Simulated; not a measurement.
# C5H11NS at 2 levels of theory: results, times and hardware

C5H11NS (SMILES C=NCCC(C)S) has 18 atoms, and is taken here as neutral and with spin multiplicity 1. A run at the r²SCAN-D4/def2-SVP level (157 basis functions) needed 2.3 s, on 4 threads of an Arm Neoverse V1. Every run below took under ten seconds.

Neighbour distances include: C–S 1.84 Å, C–N 1.25 to 1.43 Å, C–C 1.52 to 1.53 Å, S–H 1.33 Å. Single points, computed with an electronic-structure code. Each run used 4 threads of an Arm Neoverse V1.

| Method | Basis | Energy (hartree) | Wall time | Notes |
| --- | --- | --- | --- | --- |
| r²SCAN-D4 | def2-SVP (157 functions) | −649.57687 | 2.3 s | no search from other starts |
| HF | STO-3G (50 functions) | −640.31261 | 0.22 s |  |

No ratio is drawn from the two times, since the runs differ in settings.

The r²SCAN-D4/def2-SVP run was launched with `dft run input.yaml --threads 4 --pin off --max-ram 7830MiB --events-out events.jsonl --progress --plain --runs-dir runs`.

Times are wall-clock times, each measured once on a host shared with other jobs, which makes it rough. The times of the program are those of a development build of December 2026. Unless noted, its times include a search for a lower state from other starts. Results belong to these settings; their convergence is not shown here.
